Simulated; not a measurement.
The cost of calculations on C3H11PSi

C3H11PSi (SMILES CCC[SiH2]P) has 16 atoms, and is taken here as neutral and with spin multiplicity 1. A run at the CCSD(T)/def2-SVP level (133 basis functions) needed 8.7 s, on 4 threads of an Arm Neoverse V2. Every run below took under ten seconds.

Neighbour distances include: Si–P 2.29 Å, Si–C 1.90 Å, C–C 1.53 to 1.54 Å, P–H 1.43 Å. Single points, computed with an electronic-structure code. Each one ran with 4 threads of an Arm Neoverse V2.

Method   Basis                       Energy (hartree)  Correlation energy (hartree)  Wall time  Notes
MP2      def2-TZVPP (331 functions)  −750.57069        −0.81807                      5.1 s      13 frozen orbitals
CCSD(T)  def2-SVP (133 functions)    −750.17073        −0.76648                      8.7 s      13 frozen orbitals

No ratio is drawn from the two times, since the runs differ in settings.

Another geometry was used too. Neighbour distances include: Si–P 2.25 Å, Si–C 1.91 Å, C–C 1.52 to 1.53 Å, P–H 1.38 Å. Single point, run with an electronic-structure code. Settings: def2-SVP (133 functions); no search from other starts. r²SCAN-D4 took 1.4 s on 4 threads of an Arm Neoverse V2. Result: energy −751.37212 hartree.

The CCSD(T)/def2-SVP run was launched with:
    dft run input.yaml --threads 4 --pin off --max-ram 7830MiB --events-out events.jsonl --progress --plain --runs-dir runs

Times are wall-clock times, each measured once on a host shared with other jobs, which makes it rough. The times of the program are those of a development build of December 2026. Unless noted, its times include a search for a lower state from other starts. Results belong to these settings; their convergence is not shown here.
